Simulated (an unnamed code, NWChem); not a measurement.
# The cost of calculations on CuF2

CuF2 has 3 atoms, and is taken here with a charge of −1 and with spin multiplicity 1. A run at the CCSD(T)/def2-TZVPPD level (147 basis functions) took 4.3 s in the unnamed code, on 4 threads of an Arm Neoverse V1, building on an earlier run.

Neighbour distances: Cu–F 1.81 Å. Single points, run with the unnamed code. Settings: no search from other starts; started from an earlier run. Hardware for each run: 4 threads of an Arm Neoverse V1.

| Method | Basis | Energy (hartree) | Correlation energy (hartree) | HOMO–LUMO gap (eV) | Wall time | Notes |
| --- | --- | --- | --- | --- | --- | --- |
| BLYP-D4 | def2-TZVPD (128 functions) | −1840.54074 | – | 2.99 | 0.90 s |  |
| PBE-D4 | def2-TZVPD (128 functions) | −1840.01715 | – | 2.97 | 0.90 s | also forces |
| B97M-V | def2-TZVPD (128 functions) | −1840.02695 | – | 3.33 | 2.5 s |  |
| r²SCAN-D4 | def2-TZVPD (128 functions) | −1840.34691 | – | 3.54 | 1.6 s |  |
| HF | def2-TZVPD (128 functions) | −1837.98989 | – | 10.37 | 0.55 s |  |
| B3LYP-D4 | def2-TZVPD (128 functions) | −1840.49656 | – | 4.82 | 1.0 s |  |
| BHLYP-D4 | def2-TZVPD (128 functions) | −1840.29647 | – | 7.03 | 1.1 s |  |
| CAM-B3LYP-D4 | def2-TZVPD (128 functions) | −1840.50925 | – | 7.33 | 1.1 s |  |
| PBE-QIDH | def2-TZVPD (128 functions) | −1839.69507 | – | – | 1.7 s | 11 frozen orbitals |
| MP2 | def2-TZVPD (128 functions) | −1838.98470 | −0.99481 | – | 1.0 s | 11 frozen orbitals |
| RPA@PBE | def2-TZVPD (128 functions) | −1839.25250 | −1.33621 | – | 1.6 s | 11 frozen orbitals |
| CCSD(T) | def2-TZVPPD (147 functions) | −1839.02133 | −1.03007 | – | 4.3 s | 11 frozen orbitals |

No ratio to PBE-D4/def2-TZVPD is drawn for the higher levels, since the runs differ in settings. The highest filled level lies above zero in at least one run, where the extra charge is then held only by the finite basis.

Another geometry was used too. Neighbour distances: Cu–F 1.76 Å. Single points with forces, run with NWChem 7.3.0. Each run used 1 thread of an Intel Xeon Platinum 8259CL (Cascade Lake).

| Method | Basis | Energy (hartree) | HOMO–LUMO gap (eV) |
| --- | --- | --- | --- |
| PBE | 6-31G** (62 functions) | −1839.54756 | 2.45 |
| TPSS | 6-31G* (62 functions) | −1840.02221 | 2.63 |
| B3LYP | 6-31G* (62 functions) | −1840.03421 | 4.97 |

The highest filled level lies above zero in at least one run, where the extra charge is then held only by the finite basis.

The CCSD(T)/def2-TZVPPD run was launched with `dft run in.yaml --threads 4 --pin off --events-out ev --progress --plain --max-ram 3916MiB`.

Each time is the wall time of a single run on a host shared with other jobs, which makes it rough. The unnamed code was a development build of December 2026, and later builds may differ in speed. Results belong to these settings; their convergence is not shown here.
